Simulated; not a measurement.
# Hf7GaO16: results and run times by method

The system is a supercell of composition Hf7GaO16. A run at the HSE06 level (24 atoms, 1×1×1 shifted k mesh) needed 31 s, on one NVIDIA H100 GPU and 2 threads of an AMD EPYC 7R13 (Zen 3), building on an earlier run.

Cell: 24 atoms, edges of 7.192, 7.352 and 7.330 Å, angles of 58.7°, 60.8° and 60.5°, 11.41 Å³ per atom. Single points with forces, computed with an electronic-structure code. Settings: a 1×1×1 shifted k mesh; spin-polarised; total moment held. Each run used one NVIDIA H100 GPU and 2 threads of an AMD EPYC 7R13 (Zen 3).

| Method | Basis | Gap (eV) | Largest force (eV/Å) | Net moment (μB) | Wall time | Notes |
| --- | --- | --- | --- | --- | --- | --- |
| PBE | PAW (an earlier set), 550 eV | 0.21 | 0.030 | 1.00 | 2.7 s |  |
| r²SCAN | PAW (an earlier set), 500 eV | 0.36 | 0.508 | 1.00 | 4.4 s |  |
| HSE06 | PAW (an earlier set), 420 eV | 1.40 | 1.249 | 1.00 | 31 s | started from an earlier run; also populations, field gradients and analysis of states |

No ratio to PBE is drawn for r²SCAN or HSE06, since the runs differ in settings. At one k point in this cell, the results of HSE06 may be off.

Times are wall-clock times, each measured once on a shared host, where other jobs can slow it. Other jobs may have used the GPU too. The program was a development build of December 2026, and later builds may differ in speed. With spin, its times can include a search for a lower state. Gaps lie between the cell's highest filled and lowest empty level on the k mesh. The 1×1×1 mesh is coarse, and a denser one would cost more. The results hold for the settings shown, and need not be converged.
